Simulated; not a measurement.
# Y3Ir at 2 levels of theory: results, times and hardware

The system is a crystal of composition Y3Ir. A relaxation of cell and atoms at the r²SCAN level (4 atoms, 4×4×4 k mesh) took 36 s, on 1 thread of a virtual AMD Turin (Zen 5).

Starting cell: 4 atoms, space group Pm-3m, edges of 4.758 Å, angles of 90°, 26.93 Å³ per atom. Relaxations of cell and atoms, run with an electronic-structure code. Settings: a 4×4×4 k mesh; no spin polarisation.
- PBE (plane waves to 420 eV with PAW): 8.5 s on 1 thread of an Arm Neoverse V2; relaxed volume 24.32 Å³/atom, no gap
- r²SCAN (plane waves to 500 eV with PAW): 36 s on 1 thread of a virtual AMD Turin (Zen 5); relaxed volume 24.11 Å³/atom, no gap

No cost ratio is given, since the runs differ in hardware and settings.

The r²SCAN run was launched with `dft run input.yaml --threads 1 --pin off --max-ram 3072MiB --backend cpu --events-out ev --progress --plain --runs-dir out`.

Each time is the wall time of a single run on a shared host, where other jobs can slow it. The times of the program are those of a development build of December 2026. The results hold for the settings shown, and need not be converged.
